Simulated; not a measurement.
# C5H12FN: results and run times by method

C5H12FN (SMILES CC(F)CCCN) has 19 atoms, and is taken here as neutral and with spin multiplicity 1. A run at the CCSD(T)/def2-SVP level (158 basis functions) needed 40 s, on 4 threads of an Arm Neoverse V2. Every run below took under a minute.

Neighbour distances include: C–F 1.39 Å, C–N 1.45 Å, C–C 1.51 to 1.53 Å, N–H 1.02 Å. Single points, computed with an electronic-structure code. Each one ran with 4 threads of an Arm Neoverse V2.

| Method | Basis | Energy (hartree) | Correlation energy (hartree) | Wall time | Notes |
| --- | --- | --- | --- | --- | --- |
| MP2 | def2-TZVPP (385 functions) | −351.69015 | −1.33827 | 8.4 s | 7 frozen orbitals |
| CCSD(T) | def2-SVP (158 functions) | −351.13281 | −1.18211 | 40 s | 7 frozen orbitals |

No ratio is drawn from the two times, since the runs differ in settings.

Another geometry was used too. Neighbour distances include: C–F 1.39 Å, C–N 1.46 Å, C–C 1.52 to 1.53 Å, N–H 1.01 to 1.02 Å. Single point, run with an electronic-structure code. Settings: def2-SVP (158 functions); no search from other starts. r²SCAN-D4 took 1.7 s on 4 threads of an Arm Neoverse V2. Result: energy −351.88721 hartree.

The CCSD(T)/def2-SVP run was launched with `dft run input.yaml --threads 4 --pin off --max-ram 7830MiB --events-out events.jsonl --progress --plain --runs-dir runs`.

Times are wall-clock times, each measured once on a host shared with other jobs, which makes it rough. The times of the program are those of a development build of December 2026. Unless noted, its times include a search for a lower state from other starts. Results belong to these settings; their convergence is not shown here.
